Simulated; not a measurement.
# What revPBE and HSE06 cost for C10H14

C10H14 has 24 atoms, and is taken here with a charge of −1 and with spin multiplicity 2. A run at the HSE06/STO-3G level (64 basis functions) finished in 8.0 s, on 4 threads of an AMD EPYC 7R13 (Zen 3).

Neighbour distances: C–C 1.39 to 1.53 Å, C–H 1.08 to 1.10 Å. Single point, computed with an electronic-structure code. Settings: def2-TZVPD (496 functions); unrestricted. revPBE-D3(BJ)-ATM took 28 s on one NVIDIA H100 GPU and 4 threads of an AMD EPYC 7R13 (Zen 3). Result: energy −389.54591 hartree.

Another geometry was used too. Neighbour distances: C–C 1.18 to 1.67 Å, C–H 0.90 to 1.28 Å. The geometry need not be a minimum. Single point with forces, computed with an electronic-structure code. Settings: STO-3G (64 functions); unrestricted. HSE06 took 8.0 s on 4 threads of an AMD EPYC 7R13 (Zen 3). Result: energy −383.90035 hartree.

The HSE06/STO-3G run was launched with `dft run in.yaml --threads 4 --pin off --events-out ev --progress --plain --max-ram 66560MiB --backend cpu`.

Each time is the wall time of a single run on a host shared with other jobs, which makes it rough. Other jobs may have used the GPU too. The times of the program are those of a development build of December 2026. Unless noted, its times include a search for a lower state from other starts. The results hold for the settings shown, and need not be converged.
